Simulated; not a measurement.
# How long does CCSD(T) take for CHFSiTe?

CHFSiTe has 5 atoms, and is taken here as neutral and with spin multiplicity 1. A run at the CCSD(T)/def2-TZVPP level (168 basis functions) finished in 73 s, on 2 threads of an Arm Neoverse V1. Every run below took under five minutes.

Neighbour distances: Te–F 1.93 Å, C–Te 1.92 Å, Si–C 1.66 Å, Te–H 1.69 Å. Single points, computed with an electronic-structure code. Settings: def2-TZVPP (168 functions); core potential. Each one ran with 2 threads of an Arm Neoverse V1.
- PBE-D4: 2.0 s; energy −695.72622 hartree
- r²SCAN-D4: 4.5 s; energy −696.02281 hartree
- B3LYP-D4: 3.0 s; energy −696.12469 hartree
- PBE0-D4: 2.9 s; energy −695.75344 hartree, HOMO–LUMO gap 3.72 eV
- ωB97M-V: 11 s; energy −695.91844 hartree
- CCSD(T) (11 frozen orbitals): 73 s; energy −694.74194 hartree, correlation energy −1.00749 hartree

With matching settings and hardware, r²SCAN-D4 took about 2.2 times as long as PBE-D4, ωB97M-V about 5.4 times and CCSD(T) about 35 times.

The CCSD(T) run was launched with `dft run in.yaml --threads 2 --pin off --events-out ev --progress --plain --max-ram 4352MiB`.

Each time is the wall time of a single run on a shared host, where other jobs can slow it. The program was a development build of December 2026, and later builds may differ in speed. Unless noted, its times include a search for a lower state from other starts. The results hold for the settings shown, and need not be converged.
